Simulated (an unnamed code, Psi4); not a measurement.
# CuPH4 at 5 levels of theory: results, times and hardware

CuPH4 has 6 atoms, and is taken here with a charge of +1 and with spin multiplicity 2. A run at the B2PLYP/def2-SVPD level (90 basis functions) finished in Psi4, on 1 thread of an Intel Xeon 6975P-C (Granite Rapids).

Neighbour distances: Cu–P 2.22 Å, Cu–H 1.52 Å, P–H 1.41 Å. Single points, run with the unnamed code. Settings: def2-TZVP (106 functions); unrestricted. Each run used 4 threads of an Intel Xeon 6975P-C (Granite Rapids).

| Method | Energy (hartree) | Wall time | Notes |
| --- | --- | --- | --- |
| PBE-D4 | −1983.56330 | 0.95 s | no search from other starts; started from an earlier run |
| r²SCAN-D4 | −1983.93104 | 1.6 s | no search from other starts; started from an earlier run |
| PBE0-D4 | −1983.59283 | 1.6 s |  |

No ratio to PBE-D4 is drawn for r²SCAN-D4 or PBE0-D4, because of different settings or a start from an earlier run.

Another geometry was used too. Neighbour distances: Cu–P 2.23 Å, Cu–H 1.49 Å, P–H 1.38 Å. Single points, run with Psi4 1.11. Settings: def2-SVPD (90 functions); unrestricted. Each one ran with 1 thread of an Intel Xeon 6975P-C (Granite Rapids).

| Method | Energy (hartree) | Notes |
| --- | --- | --- |
| ωB97M-V | −1983.48199 |  |
| B2PLYP | −1983.16553 | 10 frozen orbitals; density fitting for correlation |

The B2PLYP/def2-SVPD run was launched with `python job.py`.

Times are wall-clock times, each measured once on a shared host, where other jobs can slow it. The unnamed code was a development build of December 2026, and later builds may differ in speed. Unless noted, its times include a search for a lower state from other starts. Results belong to these settings; their convergence is not shown here.
